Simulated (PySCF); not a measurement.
What PBE and PBE0 cost for C3H4F2O

C3H4F2O (SMILES C=COC(F)F) has 10 atoms, and is taken here as neutral and with spin multiplicity 1. An NMR calculation at the PBE0/pcSseg-1 level (122 basis functions) took 8.3 s in PySCF, on 1 thread of an Arm Neoverse V2. Every run below took under a minute.

Neighbour distances: C–F 1.33 to 1.34 Å, C–O 1.36 Å, C–C 1.33 Å, C–H 1.09 to 1.11 Å. NMR calculations, run with PySCF 2.14.0 (with in-house routines). Settings: density fitting. Each one ran with 1 thread of an Arm Neoverse V2.

Method  Basis                     Mean C shielding (ppm)  Mean H shielding (ppm)  HOMO–LUMO gap (eV)  Wall time  Notes
PBE     pcSseg-2 (272 functions)  52.9                    25.65                   5.39                33 s
PBE0    pcSseg-1 (122 functions)  61.1                    25.86                   7.76                8.3 s      also field gradients

No cost ratio is given, since the runs differ in settings.

Times are wall-clock times, each measured once on a shared host, where other jobs can slow it. The results hold for the settings shown, and need not be converged.
